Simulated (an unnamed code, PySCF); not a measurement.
# Si4H9Cl: results and run times by method

Si4H9Cl (SMILES [SiH3][SiH2][SiH]([SiH3])Cl) has 14 atoms, and is taken here as neutral and with spin multiplicity 1. A run at the CCSD(T)/def2-SVP level (135 basis functions) needed 11 s in the unnamed code, on 2 threads of an Intel Xeon Platinum 8488C (Sapphire Rapids).

Neighbour distances: Si–Cl 2.07 Å, Si–Si 2.32 to 2.33 Å, Si–H 1.46 to 1.48 Å. TDDFT calculations with polarisability, computed with PySCF 2.14.0 (with in-house routines). Settings: density fitting. Each run used 1 thread of an Arm Neoverse V2.
- PBE (aug-pcSseg-1, 246 functions; 3 singlets and 2 triplets): lowest singlet excitation 5.08 eV, HOMO–LUMO gap 4.85 eV
- PBE0 (def2-SVPD, 195 functions; 6 singlets and 2 triplets): lowest singlet excitation 5.58 eV, HOMO–LUMO gap 6.72 eV

Another geometry was used too. Neighbour distances: Si–Cl 2.11 Å, Si–Si 2.36 Å, Si–H 1.49 to 1.50 Å. Single points, run with the unnamed code. Hardware for each run: 2 threads of an Intel Xeon Platinum 8488C (Sapphire Rapids).
- MP2 (def2-TZVPP, 336 functions; 25 frozen orbitals): 15 s; energy −1621.25973 hartree, correlation energy −0.69117 hartree
- CCSD(T) (def2-SVP, 135 functions; 25 frozen orbitals): 11 s; energy −1620.64264 hartree, correlation energy −0.64407 hartree

No ratio is drawn from the two times, since the runs differ in settings.

Neighbour distances: Si–Cl 2.07 Å, Si–Si 2.32 to 2.33 Å, Si–H 1.46 to 1.48 Å. Single point, computed with the unnamed code. Settings: def2-SVP (135 functions); no search from other starts. r²SCAN-D4 took 3.3 s on 2 threads of an Intel Xeon Platinum 8488C (Sapphire Rapids). Result: energy −1622.96637 hartree, HOMO–LUMO gap 5.33 eV.

The CCSD(T)/def2-SVP run was launched with `dft run input.yaml --threads 2 --pin off --max-ram 5220MiB --events-out events.jsonl --progress --plain --runs-dir runs`.

Times are wall-clock times, each measured once on a shared host, where other jobs can slow it. The times of the unnamed code are those of a development build of December 2026. Unless noted, its times include a search for a lower state from other starts. The results hold for the settings shown, and need not be converged.
